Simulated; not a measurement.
# How long does r²SCAN take for Ag36O?

The system is a supercell of composition Ag36O. A run at the r²SCAN level (37 atoms, 2×2×2 k mesh) took 10 s, on one NVIDIA H100 GPU and 2 threads of an AMD EPYC 7R13 (Zen 3). Every run below took under a minute.

Cell: 37 atoms, edges of 8.801, 8.801 and 11.734 Å, angles of 60°, 17.37 Å³ per atom. Single points with forces, computed with an electronic-structure code. Settings: a 2×2×2 k mesh; no spin polarisation. Each run used one NVIDIA H100 GPU and 2 threads of an AMD EPYC 7R13 (Zen 3).

| Method | Basis | Gap (eV) | Largest force (eV/Å) | Wall time |
| --- | --- | --- | --- | --- |
| LDA | PAW (an earlier set), 420 eV | none | 0.068 | 13 s |
| PBEsol | PAW (an earlier set), 420 eV | none | 0.038 | 8.2 s |
| r²SCAN | PAW (an earlier set), 500 eV | none | 0.069 | 10 s |

No ratio to LDA is drawn for r²SCAN, since the runs differ in settings.

Each time is the wall time of a single run on a shared host, where other jobs can slow it. Other jobs may have used the GPU too. The times of the program are those of a development build of December 2026. The results hold for the settings shown, and need not be converged.
